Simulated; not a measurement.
# How long does CCSD(T) take for C3H9F3Si2?

C3H9F3Si2 (SMILES C[SiH](C[SiH3])C(F)(F)F) has 17 atoms, and is taken here as neutral and with spin multiplicity 1. A run at the CCSD(T)/def2-SVP level (165 basis functions) took 36 s, on 2 threads of an Intel Xeon 6975P-C (Granite Rapids). Every run below took under a minute.

Neighbour distances: Si–C 1.88 to 1.94 Å, C–F 1.35 to 1.36 Å, Si–H 1.49 Å, C–H 1.10 to 1.11 Å. Single points, computed with an electronic-structure code. Hardware for each run: 2 threads of an Intel Xeon 6975P-C (Granite Rapids).

| Method | Basis | Energy (hartree) | Correlation energy (hartree) | Wall time | Notes |
| --- | --- | --- | --- | --- | --- |
| MP2 | def2-TZVPP (396 functions) | −996.76100 | −1.50619 | 15 s | 16 frozen orbitals |
| CCSD(T) | def2-SVP (165 functions) | −995.81455 | −1.27293 | 36 s | 16 frozen orbitals |

No cost ratio is given, since the runs differ in settings.

Another geometry was used too. Neighbour distances: Si–C 1.89 to 1.95 Å, C–F 1.35 Å, Si–H 1.46 to 1.47 Å, C–H 1.09 Å. Single point, computed with an electronic-structure code. Settings: def2-SVP (165 functions); no search from other starts. r²SCAN-D4 took 2.2 s on 2 threads of an Intel Xeon 6975P-C (Granite Rapids). Result: energy −997.52427 hartree, HOMO–LUMO gap 7.85 eV.

The CCSD(T)/def2-SVP run was launched with `dft run input.yaml --threads 2 --pin off --max-ram 5220MiB --events-out events.jsonl --progress --plain --runs-dir runs`.

Times are wall-clock times, each measured once on a host shared with other jobs, which makes it rough. The program was a development build of December 2026, and later builds may differ in speed. Unless noted, its times include a search for a lower state from other starts. Results belong to these settings; their convergence is not shown here.
